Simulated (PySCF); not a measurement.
C5H2Cl2F8: results and run times by method

C5H2Cl2F8 (SMILES FC(F)(F)C(F)(Cl)C(F)(F)C(F)(F)CCl) has 17 atoms, and is taken here as neutral and with spin multiplicity 1. An NMR calculation at the CAM-B3LYP/6-31G* level (222 basis functions) finished in 1.7 min in PySCF, on 1 thread of an Arm Neoverse V1. Every run below took under five minutes.

Neighbour distances: C–Cl 1.78 Å, C–F 1.33 to 1.36 Å, C–C 1.53 to 1.56 Å, C–H 1.09 Å. NMR calculations, computed with PySCF 2.14.0 (with in-house routines). Settings: 6-31G* (222 functions); density fitting. Hardware for each run: 1 thread of an Arm Neoverse V1.

Method     Mean C shielding (ppm)  Mean H shielding (ppm)  HOMO–LUMO gap (eV)  Wall time
revPBE     88.3                    28.69                   5.93                91 s
CAM-B3LYP  93.1                    28.66                   11.18               1.7 min

No ratio is drawn from the two times, since the runs differ in settings.

Times are wall-clock times, each measured once on a shared host, where other jobs can slow it. Results belong to these settings; their convergence is not shown here.
